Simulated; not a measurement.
# Timings for C2H7AlSSi: PBE, CCSD(T) and more

C2H7AlSSi (SMILES C[C]1([SiH3])[AlH][S]1) has 12 atoms, and is taken here as neutral and with spin multiplicity 1. A run at the CCSD(T)/def2-TZVPP level (286 basis functions) finished in 3.6 min, on 4 threads of an Arm Neoverse V1.

Neighbour distances include: Al–S 2.12 Å, C–S 1.94 Å, Si–C 1.86 Å, Al–C 1.93 Å. Single points, computed with an electronic-structure code. Hardware for each run: 4 threads of an Arm Neoverse V1.

| Method | Basis | Energy (hartree) | Correlation energy (hartree) | HOMO–LUMO gap (eV) | Dipole (D) | Wall time | Notes |
| --- | --- | --- | --- | --- | --- | --- | --- |
| PBE-D4 | def2-TZVPP (286 functions) | −1010.02690 | – | 3.32 | 2.30 | 3.8 s | also forces |
| r²SCAN-D4 | def2-TZVPP (286 functions) | −1010.46208 | – | 3.79 | 2.46 | 7.5 s | also forces |
| B3LYP-D4 | def2-TZVPP (286 functions) | −1010.67309 | – | 4.74 | 2.48 | 8.0 s | also forces |
| PBE0-D4 | def2-TZVPP (286 functions) | −1010.12394 | – | 5.13 | – | 5.5 s |  |
| ωB97X-V | def2-TZVPP (286 functions) | −1010.42084 | – | 9.23 | – | 12 s |  |
| B2PLYP | def2-TZVPP (286 functions) | −1010.14543 | – | – | – | 8.5 s | 17 frozen orbitals |
| MP2 | def2-QZVPP (534 functions) | −1009.04443 | −0.77404 | – | – | 41 s | 17 frozen orbitals |
| CCSD(T) | def2-TZVPP (286 functions) | −1009.05438 | −0.81460 | – | – | 3.6 min | 17 frozen orbitals |

With matching settings and hardware, r²SCAN-D4/def2-TZVPP took about 2.0 times as long as PBE-D4/def2-TZVPP, and B3LYP-D4/def2-TZVPP about 2.1 times. No ratio to PBE-D4/def2-TZVPP is drawn for the other higher levels, since the runs differ in settings.

The CCSD(T)/def2-TZVPP run was launched with `dft run in.yaml --threads 4 --pin off --events-out ev --progress --plain --max-ram 10444MiB`.

Times are wall-clock times, each measured once on a host shared with other jobs, which makes it rough. The times of the program are those of a development build of December 2026. Unless noted, its times include a search for a lower state from other starts. Results belong to these settings; their convergence is not shown here.
